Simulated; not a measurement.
# How long does r²SCAN take for C7H6O2?

C7H6O2 (SMILES C=C=C1CC=COC1=O) has 15 atoms, and is taken here as neutral and with spin multiplicity 1. A run at the r²SCAN-D4/def2-SVP level (156 basis functions) needed 2.1 s, on 4 threads of an Arm Neoverse V1. Every run below took under ten seconds.

Neighbour distances: C–O 1.20 to 1.37 Å, C–C 1.29 to 1.51 Å, C–H 1.08 to 1.10 Å. Single points, computed with an electronic-structure code. Each one ran with 4 threads of an Arm Neoverse V1.

| Method | Basis | Energy (hartree) | Wall time | Notes |
| --- | --- | --- | --- | --- |
| r²SCAN-D4 | def2-SVP (156 functions) | −420.18527 | 2.1 s | no search from other starts |
| HF | STO-3G (51 functions) | −412.88751 | 0.24 s |  |

No cost ratio is given, since the runs differ in settings.

The r²SCAN-D4/def2-SVP run was launched with `dft run input.yaml --threads 4 --pin off --max-ram 8700MiB --events-out events.jsonl --progress --plain --runs-dir runs`.

Times are wall-clock times, each measured once on a host shared with other jobs, which makes it rough. The times of the program are those of a development build of December 2026. Unless noted, its times include a search for a lower state from other starts. Results belong to these settings; their convergence is not shown here.
